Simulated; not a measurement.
# What PBE0 and MP2 cost for CH7GaGeO2

CH7GaGeO2 has 12 atoms, and is taken here with a charge of +1 and with spin multiplicity 2. A run at the MP2/def2-TZVPP level (287 basis functions) finished in 3.0 min, on 4 threads of an Intel Xeon Platinum 8488C (Sapphire Rapids). Every run below took under five minutes.

Neighbour distances include: Ge–O 1.77 Å, Ga–O 1.79 Å, Ga–C 1.98 Å, C–O 1.42 Å. Single points, run with an electronic-structure code. Settings: def2-TZVPP (287 functions). Hardware for each run: 4 threads of an Intel Xeon Platinum 8488C (Sapphire Rapids).

| Method | Energy (hartree) | Correlation energy (hartree) | Wall time | Notes |
| --- | --- | --- | --- | --- |
| PBE0 | −4193.64499 | – | 16 s | unrestricted; also forces |
| ωB97 | −4194.62813 | – | 25 s | restricted open-shell |
| MP2 | −4191.13499 | −1.08050 | 3.0 min | 21 frozen orbitals; unrestricted; also forces |

No ratio to PBE0 is drawn for MP2, since the runs differ in settings.

The MP2 run was launched with `dft run in.yaml --threads 4 --pin off --events-out ev --progress --plain --max-ram 10444MiB`.

Each time is the wall time of a single run on a host shared with other jobs, which makes it rough. The program was a development build of December 2026, and later builds may differ in speed. Unless noted, its times include a search for a lower state from other starts. The results hold for the settings shown, and need not be converged.
